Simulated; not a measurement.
# C10H10O2Ru at 6 levels of theory: results, times and hardware

C10H10O2Ru has 23 atoms, and is taken here with a charge of +1 and with spin multiplicity 2. A run at the B3LYP-D4/def2-TZVP level (472 basis functions) took 3.3 s, on one NVIDIA H100 GPU and 2 threads of an AMD EPYC 7R13 (Zen 3), building on an earlier run.

Neighbour distances: Ru–C 1.85 to 2.30 Å, C–O 1.17 Å, C–C 1.35 to 1.48 Å, C–H 1.10 to 1.11 Å. Single points, computed with an electronic-structure code. Settings: def2-TZVP (472 functions); unrestricted; no search from other starts; density fitting; core potential. Hardware for each run: one NVIDIA H100 GPU and 2 threads of an AMD EPYC 7R13 (Zen 3).
- BLYP-D4 (started from an earlier run): 3.9 s; energy −632.29266 hartree
- PBE-D4 (started from an earlier run): 3.3 s; energy −631.85296 hartree
- r²SCAN-D4 (started from an earlier run): 4.9 s; energy −632.20088 hartree
- B3LYP-D4 (started from an earlier run): 3.3 s; energy −632.49393 hartree
- BHLYP-D4 (started from an earlier run): 3.6 s; energy −631.97032 hartree
- PBE0-D4: 5.5 s; energy −631.80582 hartree

No ratio to PBE-D4 is drawn for the higher levels, because of different settings or a start from an earlier run.

The B3LYP-D4 run was launched with `dft run in.yaml --threads 2 --pin off --events-out ev --progress --plain --max-ram 22528MiB --backend cuda --devices 0, --max-vram 18GiB`.

Times are wall-clock times, each measured once on a shared host, where other jobs can slow it. Other jobs may have used the GPU too. The program was a development build of December 2026, and later builds may differ in speed. Results belong to these settings; their convergence is not shown here.
